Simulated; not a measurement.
# Zr4O8: results and run times by method

Zr4O8 has 12 atoms, and is taken here as neutral and with spin multiplicity 5, which need not be its ground state. A run at the MP2/def2-SVP level (236 basis functions) took 36 s, on 4 threads of an Arm Neoverse V1, building on an earlier run. Every run below took under five minutes.

Neighbour distances: Zr–Zr 2.83 to 3.10 Å, Zr–O 1.96 to 2.48 Å. Single points, computed with an electronic-structure code. Settings: unrestricted; no search from other starts; core potential; started from an earlier run. Hardware for each run: 4 threads of an Arm Neoverse V1.

| Method | Basis | Energy (hartree) | Correlation energy (hartree) | Wall time | Notes |
| --- | --- | --- | --- | --- | --- |
| PBE-D4 | def2-TZVP (408 functions) | −790.34371 | – | 53 s |  |
| revPBE-D4 | def2-TZVP (408 functions) | −790.86878 | – | 53 s |  |
| r²SCAN-D4 | def2-TZVP (408 functions) | −790.70606 | – | 3.8 min |  |
| PBE0-D4 | def2-TZVP (408 functions) | −790.17063 | – | 2.0 min |  |
| PBE-QIDH | def2-TZVP (408 functions) | −789.78354 | – | 3.2 min | 8 frozen orbitals |
| MP2 | def2-SVP (236 functions) | −787.48879 | −2.41529 | 36 s | 8 frozen orbitals |

No ratio to PBE-D4/def2-TZVP is drawn for the higher levels, because of different settings or a start from an earlier run.

The MP2/def2-SVP run was launched with `dft run in.yaml --threads 4 --pin off --events-out ev --progress --plain --max-ram 6963MiB`.

Each time is the wall time of a single run on a shared host, where other jobs can slow it. The times of the program are those of a development build of December 2026. The results hold for the settings shown, and need not be converged.
